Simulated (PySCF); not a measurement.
What BLYP and PBE0 cost for C4H12FOS

C4H12FOS (SMILES CO.C[S+](C)CF) has 19 atoms, and is taken here with a charge of +1 and with spin multiplicity 1. An NMR calculation at the PBE0/pcSseg-1 level (186 basis functions) finished in 2.0 min in PySCF, on 1 thread of an Intel Xeon at 2.5 GHz. Every run below took under five minutes.

Neighbour distances include: C–S 1.80 to 1.85 Å, C–F 1.35 Å, C–O 1.42 Å, O–H 0.96 Å. No bond of normal length joins C3H8FS and CH4O, which come within 2.09 Å. NMR calculations with field gradients, computed with PySCF 2.14.0 (with in-house routines). Settings: density fitting. Each one ran with 1 thread of an Intel Xeon at 2.5 GHz.

Method  Basis                     Mean C shielding (ppm)  Mean H shielding (ppm)  HOMO–LUMO gap (eV)  Wall time  Notes
BLYP    STO-3G (51 functions)     183.4                   30.20                   3.75                49 s       also a triplet excitation
PBE0    pcSseg-1 (186 functions)  136.9                   27.89                   7.24                2.0 min

No cost ratio is given, since the runs differ in settings.

Each time is the wall time of a single run on a shared host, where other jobs can slow it. The results hold for the settings shown, and need not be converged.
